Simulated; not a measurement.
# Timings for C3H11N2PSi: r²SCAN, CCSD(T) and more

C3H11N2PSi (SMILES N[Si]1(P)CCCN1) has 18 atoms, and is taken here as neutral and with spin multiplicity 1. A run at the CCSD(T)/def2-SVP level (161 basis functions) needed 35 s, on 4 threads of an Arm Neoverse V2. Every run below took under a minute.

Neighbour distances include: Si–P 2.29 Å, Si–N 1.74 to 1.75 Å, Si–C 1.90 Å, C–N 1.46 Å. Single points, run with an electronic-structure code. Each run used 4 threads of an Arm Neoverse V2.

| Method | Basis | Energy (hartree) | Correlation energy (hartree) | Wall time | Notes |
| --- | --- | --- | --- | --- | --- |
| MP2 | def2-TZVPP (393 functions) | −859.97655 | −1.21480 | 10 s | 15 frozen orbitals |
| CCSD(T) | def2-SVP (161 functions) | −859.36492 | −1.08943 | 35 s | 15 frozen orbitals |

No cost ratio is given, since the runs differ in settings.

Another geometry was used too. Neighbour distances include: Si–P 2.25 Å, Si–N 1.72 to 1.73 Å, Si–C 1.92 Å, C–N 1.44 Å. Single point, computed with an electronic-structure code. Settings: def2-SVP (161 functions); no search from other starts. r²SCAN-D4 took 2.3 s on 4 threads of an Arm Neoverse V2. Result: energy −860.80015 hartree.

The CCSD(T)/def2-SVP run was launched with `dft run input.yaml --threads 4 --pin off --max-ram 7830MiB --events-out events.jsonl --progress --plain --runs-dir runs`.

Times are wall-clock times, each measured once on a host shared with other jobs, which makes it rough. The times of the program are those of a development build of December 2026. Unless noted, its times include a search for a lower state from other starts. The results hold for the settings shown, and need not be converged.
